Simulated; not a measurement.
# C4H9: results and run times by method

C4H9 has 13 atoms, and is taken here with a charge of +2 and with spin multiplicity 2. A run at the CCSD(T)/def2-SVP level (101 basis functions) finished in 5.2 min, on 1 thread of an Arm Neoverse V2. Every run below took under ten minutes.

Neighbour distances: C–C 1.45 Å, C–H 1.09 to 1.11 Å. Single points, run with an electronic-structure code. Settings: def2-SVP (101 functions); unrestricted. Hardware for each run: 1 thread of an Arm Neoverse V2.

| Method | Energy (hartree) | Correlation energy (hartree) | Wall time | Notes |
| --- | --- | --- | --- | --- |
| PBE | −156.54039 | – | 64 s |  |
| revPBE | −156.72441 | – | 65 s |  |
| r²SCAN | −156.65682 | – | 2.0 min |  |
| HF | −155.63783 | – | 21 s |  |
| B3LYP | −156.75582 | – | 4.0 min |  |
| PBE0 | −156.55396 | – | 2.3 min |  |
| ωB97M-V | −156.63208 | – | 4.9 min |  |
| MP2 | −156.16326 | −0.52543 | 47 s | 4 frozen orbitals |
| CCSD(T) | −156.25174 | −0.61390 | 5.2 min | 4 frozen orbitals |

No ratio to PBE is drawn for the higher levels, because of different settings or searches for a lower state. MP2 gives 86 % of the correlation energy of CCSD(T). The T1 diagnostic reaches 0.079, so coupled cluster is less dependable here than usual.

The CCSD(T) run was launched with `dft run run.yaml --threads 1 --pin off --max-ram 2610MiB --events-out events.jsonl --progress --plain --runs-dir runs`.

Each time is the wall time of a single run on a host shared with other jobs, which makes it rough. The times of the program are those of a development build of December 2026. Unless noted, its times include a search for a lower state from other starts. Results belong to these settings; their convergence is not shown here.
